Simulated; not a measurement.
# The cost of calculations on TiO2

The system is a periodic cell of composition TiO2. A run at the HSE06 level (48 atoms, 1×1×1 shifted k mesh) took 34 s, on one NVIDIA H100 GPU and 2 threads of an AMD EPYC 7R13 (Zen 3). Every run below took under a minute.

Cell: 48 atoms, space group P4_2/mnm, edges of 9.183, 9.183 and 5.878 Å, angles of 90°, 10.33 Å³ per atom. Single points with forces, populations and analysis of states, computed with an electronic-structure code. Settings: a 1×1×1 shifted k mesh; no spin polarisation; symmetry off. Hardware for each run: one NVIDIA H100 GPU and 2 threads of an AMD EPYC 7R13 (Zen 3).

| Method | Basis | Gap (eV) | Largest force (eV/Å) | Wall time | Notes |
| --- | --- | --- | --- | --- | --- |
| PBEsol | PAW, 420 eV | 2.28 | 0.023 | 16 s | also stress |
| r²SCAN | PAW, 500 eV | 2.66 | 0.024 | 14 s |  |
| HSE06 | PAW, 420 eV | 3.86 | 0.155 | 34 s |  |

No ratio to PBEsol is drawn for r²SCAN or HSE06, since the runs differ in settings. The gap is 1.58 eV wider with HSE06 than with PBEsol.

The HSE06 run was launched with `dft run in.yaml --threads 2 --pin off --max-ram 30400MiB --runs-dir r --events-out ev --progress --plain --backend cuda --devices 0, --max-vram 18GiB`.

Each time is the wall time of a single run on a host shared with other jobs, which makes it rough. Other jobs may have used the GPU too. The times of the program are those of a development build of December 2026. Gaps are read on the k mesh, which can miss the band edges. The 1×1×1 mesh is coarse, and a denser one would cost more. The results hold for the settings shown, and need not be converged.
